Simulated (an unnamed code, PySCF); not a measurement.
# Timings for C3H5ClN2Si: PBE, PBE0 and more

C3H5ClN2Si (SMILES [SiH3]c1c[nH]c(Cl)n1) has 12 atoms, and is taken here as neutral and with spin multiplicity 1. An NMR calculation at the PBE0/pcSseg-1 level (158 basis functions) took 15 s in PySCF, on 1 thread of an Arm Neoverse V2.

Neighbour distances include: C–Cl 1.71 Å, Si–C 1.87 Å, C–N 1.30 to 1.38 Å, C–C 1.38 Å. NMR calculations, computed with PySCF 2.14.0 (with in-house routines). Settings: pcSseg-1 (158 functions); density fitting. Each one ran with 1 thread of an Arm Neoverse V2.

| Method | Mean C shielding (ppm) | Mean H shielding (ppm) | HOMO–LUMO gap (eV) | Wall time |
| --- | --- | --- | --- | --- |
| KT2 | 57.9 | 25.61 | 5.08 | 20 s |
| PBE | 47.5 | 25.62 | 5.05 | 20 s |
| B97-2 | 51.0 | 25.84 | 6.78 | 14 s |
| PBE0 | 49.0 | 25.66 | 7.08 | 15 s |
| mPW1PW91 | 47.9 | 25.74 | 7.08 | 15 s |

On like hardware and at like settings, PBE0 took about 0.73 times as long as PBE. A ratio under one can come from fewer iterations or a quieter host.

Another geometry was used too. Neighbour distances include: C–Cl 1.70 Å, Si–C 1.87 Å, C–N 1.29 to 1.37 Å, C–C 1.37 Å. Single point, computed with the unnamed code. Settings: def2-SVP (131 functions); no search from other starts. r²SCAN-D4 result: energy −975.93081 hartree, HOMO–LUMO gap 5.46 eV.

The r²SCAN-D4/def2-SVP run was launched with `dft run input.yaml --threads 2 --pin off --max-ram 5220MiB --events-out events.jsonl --progress --plain --runs-dir runs`.

Times are wall-clock times, each measured once on a shared host, where other jobs can slow it. The unnamed code was a development build of December 2026. The results hold for the settings shown, and need not be converged.
